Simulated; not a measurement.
# What PBE and r²SCAN cost for Sr7La

The system is a crystal of composition Sr7La. A run at the r²SCAN level (8 atoms, 6×6×6 k mesh) needed 63 s, on 4 threads of an Intel Xeon Platinum 8488C (Sapphire Rapids). Every run below took under five minutes.

Cell: 8 atoms, space group Fm-3m, edges of 8.385 Å, angles of 60°, 52.11 Å³ per atom. Single points with forces and stress, run with an electronic-structure code. Settings: no spin polarisation.

| Method | Basis | k mesh | Gap (eV) | Pressure (GPa) | Wall time | Hardware | Notes |
| --- | --- | --- | --- | --- | --- | --- | --- |
| PBE | PAW, 420 eV | 4×4×4 | none | 0.0 | 9.3 s | 1 thread, Arm Neoverse V2 |  |
| r²SCAN | PAW, 500 eV | 6×6×6 | none | 0.5 | 63 s | 4 threads, Intel Xeon Platinum 8488C (Sapphire Rapids) | also bands on a path, DOS, Bader charges, populations and fields on a grid |

No ratio is drawn from the two times, since the runs differ in hardware and settings.

The r²SCAN run was launched with `dft run input.yaml --threads 4 --pin off --max-ram 8192MiB --backend cpu --events-out ev --progress --plain --runs-dir out`.

Each time is the wall time of a single run on a shared host, where other jobs can slow it. The program was a development build of December 2026, and later builds may differ in speed. Results belong to these settings; their convergence is not shown here.
